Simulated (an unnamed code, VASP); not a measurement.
# What PBE and HSE06 cost for BaZn

The system is a crystal of composition BaZn. A run at the HSE06 level (2 atoms, 4×4×4 k mesh) took 17 s in the unnamed code, on 2 threads of an Intel Xeon Platinum 8488C (Sapphire Rapids).

Cell: 2 atoms, space group Pm-3m, edges of 4.079 Å, angles of 90°, 33.92 Å³ per atom. Single points with forces and stress, computed with the unnamed code. Settings: no spin polarisation.
- PBE (plane waves to 420 eV with PAW; 10×10×10 mesh; also analysis of states): 14 s on 1 thread of an AMD EPYC 9R45 (Zen 5); no gap, pressure 0.3 GPa
- r²SCAN (plane waves to 500 eV with PAW; 10×10×10 mesh; also populations and fields on a grid): 4.8 s on 1 thread of an Intel Xeon 6975P-C (Granite Rapids); no gap, pressure 0.0 GPa
- HSE06 (plane waves to 420 eV with PAW; 4×4×4 mesh; also DOS): 17 s on 2 threads of an Intel Xeon Platinum 8488C (Sapphire Rapids); no gap, pressure 0.1 GPa
- PBE0 (plane waves to 420 eV with PAW; 4×4×4 mesh; also DOS): 18 s on 2 threads of an Intel Xeon Platinum 8488C (Sapphire Rapids); no gap, pressure −0.2 GPa

No ratio to PBE is drawn for r²SCAN, HSE06 or PBE0, since the runs differ in hardware and settings.

The starting cell is the same as above. Relaxations of cell and atoms, computed with VASP 6.6.1. Settings: plane waves to 600 eV with PAW (Ba_sv, Zn); no spin polarisation.
- PBE (14×14×14 mesh): relaxed volume 34.81 Å³/atom, no gap
- r²SCAN (10×10×10 mesh): relaxed volume 34.32 Å³/atom, no gap

The HSE06 run was launched with `dft run input.yaml --threads 2 --pin off --max-ram 5632MiB --backend cpu --events-out ev --progress --plain --runs-dir out`.

Each time is the wall time of a single run on a shared host, where other jobs can slow it. The times of the unnamed code are those of a development build of December 2026. The results hold for the settings shown, and need not be converged.
